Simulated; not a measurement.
How long does r²SCAN take for Mg3Sb2?

The system is a crystal of composition Mg3Sb2. A relaxation of cell and atoms at the r²SCAN+rVV10 level (10 atoms, 6×6×2 k mesh) took 69 s, on 4 threads of an Intel Xeon Platinum 8488C (Sapphire Rapids).

Starting cell: 10 atoms, space group P6_3/mmc, edges of 4.476, 4.476 and 15.597 Å, angles of 90°, 90° and 120°, 27.06 Å³ per atom. Relaxation of cell and atoms, computed with an electronic-structure code. Further output: fields on a grid. Settings: plane waves to 500 eV with PAW; a 6×6×2 k mesh; no spin polarisation. r²SCAN+rVV10 took 69 s on 4 threads of an Intel Xeon Platinum 8488C (Sapphire Rapids). Result: relaxed volume 27.23 Å³/atom, no gap.

Starting cell: 10 atoms, space group P6_3/mmc, edges of 4.101, 4.101 and 18.012 Å, angles of 90°, 90° and 120°, 26.24 Å³ per atom. Relaxation of cell and atoms, run with an electronic-structure code. Settings: plane waves to 420 eV with PAW; a 6×6×2 k mesh; no spin polarisation. PBEsol took 35 s on 4 threads of an Intel Xeon Platinum 8488C (Sapphire Rapids). Result: relaxed volume 27.06 Å³/atom, no gap.

The r²SCAN+rVV10 run was launched with:
    dft run input.yaml --threads 4 --pin off --max-ram 4608MiB --backend cpu --events-out ev --progress --plain --runs-dir out

Times are wall-clock times, each measured once on a shared host, where other jobs can slow it. The program was a development build of December 2026, and later builds may differ in speed. The results hold for the settings shown, and need not be converged.
